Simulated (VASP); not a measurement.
# How long does r²SCAN take for Ta3Ga?

The system is a crystal of composition Ta3Ga. A relaxation of cell and atoms at the r²SCAN level (4 atoms, 4×4×4 k mesh) finished in 2.3 min in VASP, with 1 MPI rank on an Intel Xeon Platinum 8481C (Sapphire Rapids). Every run below took under five minutes.

Starting cell: 4 atoms, space group Pm-3m, edges of 4.043 Å, angles of 90°, 16.52 Å³ per atom. Relaxations of cell and atoms, run with VASP 6.6.1. Settings: plane waves to 600 eV with PAW (Ga_d, Ta_pv); a 4×4×4 k mesh; no spin polarisation.

| Method | Relaxed volume (Å³/atom) | Gap (eV) | Wall time | Hardware |
| --- | --- | --- | --- | --- |
| PBE | 17.54 | none | 89 s | 1 MPI rank, Intel Xeon Platinum 8259CL (Cascade Lake) |
| r²SCAN | 17.31 | none | 2.3 min | 1 MPI rank, Intel Xeon Platinum 8481C (Sapphire Rapids) |

No ratio is drawn from the two times, since the runs differ in hardware and settings. The cell relaxes to 17.31 Å³ per atom with r²SCAN, against 17.54 with PBE. The time of r²SCAN includes a first step with PBE, which took 8.6 s.

Each step of the r²SCAN run was launched with `mpirun -np 1 vasp_std > vasp.out`.

Each time is the wall time of a single run on a host shared with other jobs, which makes it rough. Results belong to these settings; their convergence is not shown here.
